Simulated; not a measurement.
How long does MP2 take for AlSiNF2?

AlSiNF2 (SMILES [F][Al]1[N]=[Si]1F) has 5 atoms, and is taken here as neutral and with spin multiplicity 1. A run at the MP2/def2-TZVPP level (177 basis functions) finished in 14 s, on 1 thread of an AMD EPYC (Zen 3). Every run below took under a minute.

Neighbour distances include: Al–Si 2.47 Å, Si–F 1.65 Å, Al–F 1.66 Å, Si–N 1.71 Å. Single points, run with an electronic-structure code. Each one ran with 1 thread of an AMD EPYC (Zen 3).

Method   Basis                       Energy (hartree)  Correlation energy (hartree)  HOMO–LUMO gap (eV)  Dipole (D)  Wall time  Notes
PBE0     def2-TZVPD (203 functions)  −786.10487        –                             3.84                3.07        23 s       also forces
MP2      def2-TZVPP (177 functions)  −785.27952        −0.88538                      –                   –           14 s       13 frozen orbitals
CCSD(T)  def2-SVP (78 functions)     −784.58491        −0.71615                      –                   –           11 s       13 frozen orbitals

No ratio to PBE0/def2-TZVPD is drawn for MP2/def2-TZVPP or CCSD(T)/def2-SVP, since the runs differ in settings.

Another geometry was used too. Neighbour distances include: Al–Si 2.44 Å, Si–F 1.64 Å, Al–F 1.65 Å, Si–N 1.74 Å. Single point, computed with an electronic-structure code. Settings: def2-SVP (78 functions); no search from other starts. r²SCAN-D4 took 4.5 s on 1 thread of an AMD EPYC (Zen 3). Result: energy −785.91305 hartree, HOMO–LUMO gap 2.64 eV.

The MP2/def2-TZVPP run was launched with:
    dft run input.yaml --threads 1 --pin off --max-ram 2610MiB --events-out events.jsonl --progress --plain --runs-dir runs

Each time is the wall time of a single run on a shared host, where other jobs can slow it. The times of the program are those of a development build of December 2026. Unless noted, its times include a search for a lower state from other starts. The results hold for the settings shown, and need not be converged.
